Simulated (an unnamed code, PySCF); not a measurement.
# C6H6ClFO: results and run times by method

C6H6ClFO (SMILES C=CC(C)=C(Cl)C(=O)F) has 15 atoms, and is taken here as neutral and with spin multiplicity 1. A run at the CCSD(T)/def2-SVP level (160 basis functions) finished in 73 s in the unnamed code, on 4 threads of an Arm Neoverse V1.

Neighbour distances include: C–Cl 1.76 Å, C–F 1.34 Å, C–O 1.19 Å, C–C 1.34 to 1.51 Å. Single points, computed with the unnamed code. Each run used 4 threads of an Arm Neoverse V1.
- MP2 (def2-TZVPP, 374 functions; 13 frozen orbitals): 17 s; energy −866.26650 hartree, correlation energy −1.62802 hartree
- CCSD(T) (def2-SVP, 160 functions; 13 frozen orbitals): 73 s; energy −865.40915 hartree, correlation energy −1.39917 hartree

No ratio is drawn from the two times, since the runs differ in settings.

Another geometry was used too. Neighbour distances include: C–Cl 1.74 Å, C–F 1.36 Å, C–O 1.19 Å, C–C 1.33 to 1.49 Å. NMR calculation with field gradients and a triplet excitation, computed with PySCF 2.14.0 (with in-house routines). Settings: pcSseg-1 (190 functions); density fitting; PBE0. Result: mean C shielding 61.8 ppm, mean H shielding 26.99 ppm, HOMO–LUMO gap 4.76 eV.

Neighbour distances include: C–Cl 1.74 Å, C–F 1.36 Å, C–O 1.19 Å, C–C 1.33 to 1.49 Å. Single point, computed with the unnamed code. Settings: def2-SVP (160 functions); no search from other starts. r²SCAN-D4 took 2.5 s on 4 threads of an Arm Neoverse V1. Result: energy −866.79834 hartree.

The CCSD(T)/def2-SVP run was launched with `dft run input.yaml --threads 4 --pin off --max-ram 7830MiB --events-out events.jsonl --progress --plain --runs-dir runs`.

Times are wall-clock times, each measured once on a shared host, where other jobs can slow it. The times of the unnamed code are those of a development build of December 2026. Unless noted, its times include a search for a lower state from other starts. The results hold for the settings shown, and need not be converged.
